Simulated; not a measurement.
# The cost of calculations on TcOF4

TcOF4 has 6 atoms, and is taken here as neutral and with spin multiplicity 2. A run at the PBE0-D4/def2-TZVPD level (240 basis functions) finished in 7.0 s, on 4 threads of an Arm Neoverse V2, building on an earlier run. Every run below took under ten seconds.

Neighbour distances: Tc–F 1.91 Å, Tc–O 1.62 Å. Single points, run with an electronic-structure code. Settings: def2-TZVPD (240 functions); unrestricted; no search from other starts; core potential; started from an earlier run. Each one ran with 4 threads of an Arm Neoverse V2.

| Method | Energy (hartree) | Wall time |
| --- | --- | --- |
| PBE-D4 | −555.37517 | 4.3 s |
| r²SCAN-D4 | −555.61819 | 9.0 s |
| PBE0-D4 | −555.25812 | 7.0 s |

No ratio to PBE-D4 is drawn for r²SCAN-D4 or PBE0-D4, because of a start from an earlier run.

The PBE0-D4 run was launched with `dft run in.yaml --threads 4 --pin off --events-out ev --progress --plain --max-ram 3916MiB`.

Each time is the wall time of a single run on a shared host, where other jobs can slow it. The times of the program are those of a development build of December 2026. Results belong to these settings; their convergence is not shown here.
